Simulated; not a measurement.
# CH2FGe: results and run times by method

CH2FGe (SMILES [CH2]=[Ge-][F]) has 5 atoms, and is taken here with a charge of −1 and with spin multiplicity 1. A run at the CCSD(T)/def2-TZVPPD level (165 basis functions) took 38 s, on 2 threads of an Intel Xeon Platinum 8375C (Ice Lake).

Neighbour distances: Ge–F 1.87 Å, Ge–C 1.83 Å, C–H 1.10 Å. Single points, computed with an electronic-structure code. Each one ran with 2 threads of an Intel Xeon Platinum 8375C (Ice Lake).
- PBE0 (def2-TZVPD, 149 functions; also forces): 2.6 s; energy −2215.84684 hartree, HOMO–LUMO gap 4.91 eV
- CCSD(T) (def2-TZVPPD, 165 functions; 11 frozen orbitals): 38 s; energy −2214.62651 hartree, correlation energy −0.72044 hartree

No ratio is drawn from the two times, since the runs differ in settings.

Another geometry was used too. Neighbour distances: Ge–F 2.05 Å, Ge–C 1.83 Å, C–H 1.09 to 1.10 Å. Single point, run with an electronic-structure code. Settings: def2-SVPD (97 functions); no search from other starts. r²SCAN-D4 took 1.6 s on 2 threads of an Intel Xeon Platinum 8375C (Ice Lake). Result: energy −2215.75599 hartree, HOMO–LUMO gap 3.63 eV.

The highest filled level lies above zero in at least one run, where the extra charge is then held only by the finite basis.

The CCSD(T)/def2-TZVPPD run was launched with `dft run input.yaml --threads 2 --pin off --max-ram 4350MiB --events-out events.jsonl --progress --plain --runs-dir runs`.

Times are wall-clock times, each measured once on a shared host, where other jobs can slow it. The times of the program are those of a development build of December 2026. Unless noted, its times include a search for a lower state from other starts. The results hold for the settings shown, and need not be converged.
